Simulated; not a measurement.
# Timings for Ge4H4: PBE and PBE0

Ge4H4 has 8 atoms, and is taken here as neutral and with spin multiplicity 3, which need not be its ground state. A run at the PBE0-D4/def2-TZVPD level (252 basis functions) finished in 12 s, on 4 threads of an Intel Xeon 6975P-C (Granite Rapids). Every run below took under a minute.

Neighbour distances: Ge–Ge 2.50 to 2.95 Å, Ge–H 1.61 to 1.62 Å. Single points, run with an electronic-structure code. Settings: def2-TZVPD (252 functions); unrestricted; no search from other starts. Hardware for each run: 4 threads of an Intel Xeon 6975P-C (Granite Rapids).
- PBE-D4 (started from an earlier run): 3.8 s; energy −8309.11666 hartree
- PBE0-D4: 12 s; energy −8309.31591 hartree

No cost ratio is given, since the runs differ in settings.

The PBE0-D4 run was launched with `dft run in.yaml --threads 4 --pin off --events-out ev --progress --plain --max-ram 4787MiB`.

Times are wall-clock times, each measured once on a shared host, where other jobs can slow it. The times of the program are those of a development build of December 2026. The results hold for the settings shown, and need not be converged.
